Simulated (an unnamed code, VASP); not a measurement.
# The cost of calculations on Li31YBr31

The system is a supercell of composition Li31YBr31 with a charge of −1 per cell. A run at the HSE06 level (63 atoms, 1×1×1 shifted k mesh) finished in 5.6 min in the unnamed code, on 8 threads of an Intel Xeon Platinum 8259CL (Cascade Lake).

Cell: 63 atoms, edges of 10.823 Å, angles of 90°, 20.12 Å³ per atom. Single point with forces, populations, fields on a grid and analysis of states, computed with the unnamed code. Settings: plane waves to 420 eV with PAW; a 1×1×1 shifted k mesh; no spin polarisation; symmetry off. HSE06 took 5.6 min on 8 threads of an Intel Xeon Platinum 8259CL (Cascade Lake). Result: gap 0.95 eV, largest force 0.284 eV/Å.

The cell is the same as above. Single point with forces and stress, run with VASP 6.6.1. Settings: plane waves to 650 eV with PAW (Br, Li_sv, Y_sv); a 1×1×1 shifted k mesh; no spin polarisation; symmetry off; PBEsol. Result: largest force 0.061 eV/Å.

The HSE06 run was launched with `dft run in.yaml --threads 8 --pin off --max-ram 13300MiB --runs-dir r --events-out ev --progress --plain`.

Times are wall-clock times, each measured once on a host shared with other jobs, which makes it rough. The unnamed code was a development build of December 2026, and later builds may differ in speed. Gaps lie between the cell's highest filled and lowest empty level on the k mesh. Results belong to these settings; their convergence is not shown here.
